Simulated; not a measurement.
# C2H7BOS at 8 levels of theory: results, times and hardware

C2H7BOS has 12 atoms, and is taken here as neutral and with spin multiplicity 1. A run at the CCSD(T)/def2-TZVPP level (264 basis functions) needed 4.3 min, on 4 threads of an AMD EPYC 7R43 (Zen 3). Every run below took under five minutes.

Neighbour distances include: C–S 2.01 Å, B–S 2.07 Å, C–O 1.35 Å, B–C 1.55 to 1.59 Å. Single points, computed with an electronic-structure code. Each one ran with 4 threads of an AMD EPYC 7R43 (Zen 3).

| Method | Basis | Energy (hartree) | Correlation energy (hartree) | HOMO–LUMO gap (eV) | Dipole (D) | Wall time | Notes |
| --- | --- | --- | --- | --- | --- | --- | --- |
| PBE-D4 | def2-TZVPP (264 functions) | −578.37667 | – | 5.02 | 0.35 | 5.5 s | also forces |
| r²SCAN-D4 | def2-TZVPP (264 functions) | −578.64285 | – | 5.56 | 0.32 | 7.5 s | also forces |
| PBE0-D4 | def2-TZVPP (264 functions) | −578.42563 | – | 7.27 | – | 6.0 s |  |
| ωB97M-V | def2-TZVPP (264 functions) | −578.66280 | – | 11.32 | 0.31 | 18 s | also forces |
| ωB97X-V | def2-TZVPP (264 functions) | −578.65399 | – | 11.68 | – | 13 s |  |
| B2PLYP | def2-TZVPP (264 functions) | −578.48751 | – | – | – | 11 s | 9 frozen orbitals |
| MP2 | def2-QZVPP (508 functions) | −577.91854 | −0.94607 | – | – | 44 s | 9 frozen orbitals |
| CCSD(T) | def2-TZVPP (264 functions) | −577.92211 | −0.96921 | – | – | 4.3 min | 9 frozen orbitals |

With matching settings and hardware, r²SCAN-D4/def2-TZVPP took about 1.4 times as long as PBE-D4/def2-TZVPP, and ωB97M-V/def2-TZVPP about 3.2 times. No ratio to PBE-D4/def2-TZVPP is drawn for the other higher levels, since the runs differ in settings.

The CCSD(T)/def2-TZVPP run was launched with `dft run in.yaml --threads 4 --pin off --events-out ev --progress --plain --max-ram 10444MiB`.

Each time is the wall time of a single run on a shared host, where other jobs can slow it. The times of the program are those of a development build of December 2026. Unless noted, its times include a search for a lower state from other starts. The results hold for the settings shown, and need not be converged.
